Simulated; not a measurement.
# What HF and r²SCAN cost for C6H10B2

C6H10B2 has 18 atoms, and is taken here as neutral and with spin multiplicity 1. A run at the r²SCAN-D4/def2-SVP level (162 basis functions) needed 2.5 s, on 4 threads of an Arm Neoverse V2. Every run below took under ten seconds.

Neighbour distances: C–C 1.20 to 1.50 Å, B–C 1.57 to 1.99 Å, C–H 1.05 to 1.09 Å, B–H 1.17 to 1.20 Å. Single points, computed with an electronic-structure code. Hardware for each run: 4 threads of an Arm Neoverse V2.

| Method | Basis | Energy (hartree) | Wall time | Notes |
| --- | --- | --- | --- | --- |
| r²SCAN-D4 | def2-SVP (162 functions) | −283.85390 | 2.5 s | no search from other starts |
| HF | STO-3G (50 functions) | −278.85342 | 0.22 s |  |

No ratio is drawn from the two times, since the runs differ in settings.

The r²SCAN-D4/def2-SVP run was launched with `dft run input.yaml --threads 4 --pin off --max-ram 7830MiB --events-out events.jsonl --progress --plain --runs-dir runs`.

Each time is the wall time of a single run on a shared host, where other jobs can slow it. The times of the program are those of a development build of December 2026. Unless noted, its times include a search for a lower state from other starts. The results hold for the settings shown, and need not be converged.
